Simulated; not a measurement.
# Si2PN: results and run times by method

Si2PN (SMILES [Si]=P1=[Si]=N1) has 4 atoms, and is taken here as neutral and with spin multiplicity 3, which need not be its ground state. A run at the r²SCAN-D4/def2-SVP level (68 basis functions) finished in 5.4 s, on 1 thread of an Arm Neoverse V1. Every run below took under ten seconds.

Neighbour distances: Si–P 2.22 to 2.37 Å, P–N 1.69 Å, Si–N 1.69 Å. Single points, run with an electronic-structure code. Settings: unrestricted. Hardware for each run: 1 thread of an Arm Neoverse V1.

| Method | Basis | Energy (hartree) | Wall time | Notes |
| --- | --- | --- | --- | --- |
| r²SCAN-D4 | def2-SVP (68 functions) | −974.50511 | 5.4 s | no search from other starts |
| HF | STO-3G (32 functions) | −961.67982 | 2.3 s |  |

No cost ratio is given, since the runs differ in settings. ⟨S²⟩ of the unrestricted determinant reaches 2.48, against 2.00 for a pure spin state.

The r²SCAN-D4/def2-SVP run was launched with `dft run input.yaml --threads 1 --pin off --max-ram 2610MiB --events-out events.jsonl --progress --plain --runs-dir runs`.

Times are wall-clock times, each measured once on a shared host, where other jobs can slow it. The times of the program are those of a development build of December 2026. Unless noted, its times include a search for a lower state from other starts. Results belong to these settings; their convergence is not shown here.
